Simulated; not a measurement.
# C5H9GaO: results and run times by method

C5H9GaO has 16 atoms, and is taken here as neutral and with spin multiplicity 1. A run at the r²SCAN-D4/def2-SVP level (161 basis functions) finished in 2.5 s, on 4 threads of an Arm Neoverse V1.

Neighbour distances: Ga–O 1.75 Å, C–O 1.38 Å, C–C 1.32 to 1.55 Å, C–H 1.08 to 1.10 Å. No bond of normal length joins C5H7GaO, H and H, which come within 0.80 Å. Single points, run with an electronic-structure code. Hardware for each run: 4 threads of an Arm Neoverse V1.

| Method | Basis | Energy (hartree) | Wall time | Notes |
| --- | --- | --- | --- | --- |
| r²SCAN-D4 | def2-SVP (161 functions) | −2195.35242 | 2.5 s | no search from other starts |
| HF | STO-3G (57 functions) | −2166.87539 | 1.7 s |  |

No ratio is drawn from the two times, since the runs differ in settings.

The r²SCAN-D4/def2-SVP run was launched with `dft run input.yaml --threads 4 --pin off --max-ram 7830MiB --events-out events.jsonl --progress --plain --runs-dir runs`.

Times are wall-clock times, each measured once on a host shared with other jobs, which makes it rough. The program was a development build of December 2026, and later builds may differ in speed. Unless noted, its times include a search for a lower state from other starts. The results hold for the settings shown, and need not be converged.
